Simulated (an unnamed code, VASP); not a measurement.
# Sr2HfO4: PBEsol and r²SCAN

The system is a crystal of composition Sr2HfO4. A relaxation of cell and atoms at the r²SCAN+rVV10 level (7 atoms, 6×6×6 k mesh) took 6.0 min in the unnamed code, on 2 threads of an AMD EPYC 7R13 (Zen 3).

Starting cell: 7 atoms, space group Imm2, edges of 6.434, 6.434 and 5.990 Å, angles of 117.7°, 117.7° and 33.8°, 17.21 Å³ per atom. Relaxation of cell and atoms, run with the unnamed code. Settings: plane waves to 500 eV with PAW; a 6×6×6 k mesh; no spin polarisation. r²SCAN+rVV10 took 6.0 min on 2 threads of an AMD EPYC 7R13 (Zen 3). Result: relaxed volume 17.08 Å³/atom, gap 3.79 eV.

The cell is the same as at the start above. Single point with forces, stress and fields on a grid, run with VASP 6.6.1. Settings: plane waves to 600 eV with PAW (Hf_pv, O, Sr_sv); a 6×6×4 k mesh; no spin polarisation; PBEsol with 1 MPI rank on an AMD EPYC (Zen 5). Result: gap 3.15 eV, pressure −0.2 GPa, largest force 0.178 eV/Å.

The r²SCAN+rVV10 run was launched with `dft run input.yaml --threads 2 --pin off --max-ram 29491MiB --backend cpu --events-out ev --progress --plain --runs-dir out`.

Times are wall-clock times, each measured once on a host shared with other jobs, which makes it rough. The times of the unnamed code are those of a development build of December 2026. Gaps are read on the k mesh, which can miss the band edges. The results hold for the settings shown, and need not be converged.
